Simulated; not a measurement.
# CH5AlF2S: results and run times by method

CH5AlF2S has 10 atoms, and is taken here as neutral and with spin multiplicity 1. A run at the CCSD(T)/def2-TZVPP level (247 basis functions) took 2.4 min, on 4 threads of an Arm Neoverse V1.

Neighbour distances include: Al–S 2.55 Å, Al–F 1.66 to 1.67 Å, Al–C 1.94 Å, S–H 1.34 Å. The geometry need not be a minimum. Single points, computed with an electronic-structure code. Hardware for each run: 4 threads of an Arm Neoverse V1.

| Method | Basis | Energy (hartree) | Correlation energy (hartree) | HOMO–LUMO gap (eV) | Wall time | Notes |
| --- | --- | --- | --- | --- | --- | --- |
| LDA | def2-TZVPP (247 functions) | −877.64006 | – | – | 1.2 s |  |
| PBE-D4 | def2-TZVPP (247 functions) | −881.17888 | – | – | 2.0 s |  |
| B97M-V | def2-TZVPP (247 functions) | −881.50383 | – | – | 9.0 s |  |
| r²SCAN-D4 | def2-TZVPP (247 functions) | −881.57785 | – | – | 3.9 s |  |
| HF | STO-3G (38 functions) | −868.68259 | – | – | 0.15 s |  |
| B3LYP-D4 | def2-TZVPP (247 functions) | −881.79437 | – | – | 2.6 s |  |
| PBE0-D4 | def2-TZVPP (247 functions) | −881.24298 | – | 7.50 | 3.0 s |  |
| ωB97M-V | def2-TZVPP (247 functions) | −881.62086 | – | – | 8.5 s |  |
| B2PLYP | def2-TZVPP (247 functions) | −881.35104 | – | – | 4.9 s | 13 frozen orbitals |
| MP2 | def2-QZVPP (461 functions) | −880.48840 | −1.03868 | – | 18 s | 13 frozen orbitals |
| RPA@PBE | def2-TZVPP (247 functions) | −880.88399 | −1.52691 | – | 4.6 s | 13 frozen orbitals |
| CCSD(T) | def2-TZVPP (247 functions) | −880.44517 | −1.02638 | – | 2.4 min | 13 frozen orbitals |

At the same numerical settings on the same kind of machine, B2PLYP/def2-TZVPP took about 2.5 times as long as PBE-D4/def2-TZVPP, RPA@PBE/def2-TZVPP about 2.4 times and CCSD(T)/def2-TZVPP about 74 times. No ratio to PBE-D4/def2-TZVPP is drawn for MP2/def2-QZVPP, since the runs differ in settings.

The CCSD(T)/def2-TZVPP run was launched with `dft run in.yaml --threads 4 --pin off --events-out ev --progress --plain --max-ram 9574MiB`.

Times are wall-clock times, each measured once on a host shared with other jobs, which makes it rough. The times of the program are those of a development build of December 2026. Unless noted, its times include a search for a lower state from other starts. Results belong to these settings; their convergence is not shown here.
